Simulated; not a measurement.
# What PBE and CCSD(T) cost for AlSiH7O4

AlSiH7O4 has 13 atoms, and is taken here as neutral and with spin multiplicity 1. A run at the CCSD(T)/def2-TZVPP level (306 basis functions) took 6.6 min, on 8 threads of an Intel Xeon at 2.5 GHz.

Neighbour distances: Si–O 1.65 Å, Al–O 1.70 to 1.87 Å, Si–H 1.48 Å, O–H 0.95 to 1.16 Å. The geometry comes from a search for a transition state. Single points, run with an electronic-structure code. Each one ran with 8 threads of an Intel Xeon at 2.5 GHz.

| Method | Basis | Energy (hartree) | Correlation energy (hartree) | HOMO–LUMO gap (eV) | Wall time | Notes |
| --- | --- | --- | --- | --- | --- | --- |
| BLYP-D4 | def2-TZVPP (306 functions) | −837.38687 | – | – | 8.5 s |  |
| PBE-D4 | def2-TZVPP (306 functions) | −836.81145 | – | – | 10 s |  |
| B97M-V | def2-TZVPP (306 functions) | −837.18929 | – | – | 18 s |  |
| r²SCAN-D4 | def2-TZVPP (306 functions) | −837.22765 | – | – | 12 s |  |
| HF | STO-3G (45 functions) | −824.19292 | – | – | 1.5 s |  |
| B3LYP-D4 | def2-TZVPP (306 functions) | −837.48780 | – | – | 13 s |  |
| PBE0-D4 | def2-TZVPP (306 functions) | −836.86408 | – | 8.16 | 14 s |  |
| ωB97M-V | def2-TZVPP (306 functions) | −837.28929 | – | – | 26 s |  |
| B2PLYP | def2-TZVPP (306 functions) | −836.99706 | – | – | 25 s | 14 frozen orbitals |
| MP2 | def2-QZVPP (578 functions) | −836.09633 | −1.29219 | – | 79 s | 14 frozen orbitals |
| RPA@PBE | def2-TZVPP (306 functions) | −836.57212 | −1.87891 | – | 40 s | 14 frozen orbitals |
| CCSD(T) | def2-TZVPP (306 functions) | −836.03728 | −1.26553 | – | 6.6 min | 14 frozen orbitals |

At the same numerical settings on the same kind of machine, CCSD(T)/def2-TZVPP took about 22 times as long as B97M-V/def2-TZVPP. No ratio to B97M-V/def2-TZVPP is drawn for the other higher levels, because of different settings or possibly different loads on the hosts.

The CCSD(T)/def2-TZVPP run was launched with `dft run in.yaml --threads 8 --pin off --events-out ev --progress --plain --max-ram 19148MiB`.

Each time is the wall time of a single run on a host shared with other jobs, which makes it rough. The times of the program are those of a development build of December 2026. Unless noted, its times include a search for a lower state from other starts. The results hold for the settings shown, and need not be converged.
